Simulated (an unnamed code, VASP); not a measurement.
# How long does HSE06 take for Si3N4?

The system is a periodic cell of composition Si3N4. A run at the HSE06 level (28 atoms, 3×3×4 k mesh) finished in 81 s in the unnamed code, on one NVIDIA H100 GPU and 4 threads of an AMD EPYC 7R13 (Zen 3).

Cell: 28 atoms, space group P31c, edges of 7.752, 7.752 and 5.619 Å, angles of 90°, 90° and 120°, 10.45 Å³ per atom. Single points with forces, stress and bands on a path, run with the unnamed code. Settings: no spin polarisation. Each run used one NVIDIA H100 GPU and 4 threads of an AMD EPYC 7R13 (Zen 3).

| Method | Basis | k mesh | Gap (eV) | Pressure (GPa) | Largest force (eV/Å) | Wall time |
| --- | --- | --- | --- | --- | --- | --- |
| PBE | PAW, 420 eV | 6×6×4 | 4.73 | 5.6 | 0.158 | 6.2 s |
| r²SCAN | PAW, 500 eV | 6×6×4 | 5.34 | 0.0 | 0.000 | 8.1 s |
| HSE06 | PAW, 420 eV | 3×3×4 | 6.14 | −0.7 | 0.062 | 81 s |
| PBE0 | PAW, 420 eV | 3×3×4 | 6.90 | −0.8 | 0.058 | 95 s |

No ratio to PBE is drawn for r²SCAN, HSE06 or PBE0, since the runs differ in settings.

Starting cell: 28 atoms, space group P31c, edges of 7.765, 7.765 and 5.628 Å, angles of 90°, 90° and 120°, 10.49 Å³ per atom. Relaxations of cell and atoms, computed with VASP 6.6.1. Settings: plane waves to 600 eV with PAW (N, Si); a 4×4×6 k mesh; no spin polarisation.

| Method | Relaxed volume (Å³/atom) | Gap (eV) |
| --- | --- | --- |
| LDA | 10.33 | 4.56 |
| r²SCAN | 10.44 | 5.34 |

The cell relaxes to 10.44 Å³ per atom with r²SCAN, against 10.33 with LDA.

Each step of the r²SCAN (VASP) run was launched with `mpirun -np 1 vasp_std > vasp.out`.

Times are wall-clock times, each measured once on a shared host, where other jobs can slow it. Other jobs may have used the GPU too. The times of the unnamed code are those of a development build of December 2026. Gaps are read on the k mesh, which can miss the band edges. The results hold for the settings shown, and need not be converged.
